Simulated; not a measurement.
# C3H8O2SSi2: results and run times by method

C3H8O2SSi2 has 16 atoms, and is taken here as neutral and with spin multiplicity 1. A run at the r²SCAN-D4/def2-SVP level (164 basis functions) finished in 2.6 s, on 4 threads of an Arm Neoverse V2. Every run below took under ten seconds.

Neighbour distances include: Si–S 2.24 Å, C–S 1.68 Å, Si–O 1.67 to 1.98 Å, C–O 1.26 to 1.32 Å. Single points, run with an electronic-structure code. Each one ran with 4 threads of an Arm Neoverse V2.
- r²SCAN-D4 (def2-SVP, 164 functions; no search from other starts): 2.6 s; energy −1246.05525 hartree
- HF (STO-3G, 60 functions): 0.28 s; energy −1228.91327 hartree

No cost ratio is given, since the runs differ in settings.

The r²SCAN-D4/def2-SVP run was launched with `dft run input.yaml --threads 4 --pin off --max-ram 7830MiB --events-out events.jsonl --progress --plain --runs-dir runs`.

Each time is the wall time of a single run on a host shared with other jobs, which makes it rough. The times of the program are those of a development build of December 2026. Unless noted, its times include a search for a lower state from other starts. Results belong to these settings; their convergence is not shown here.
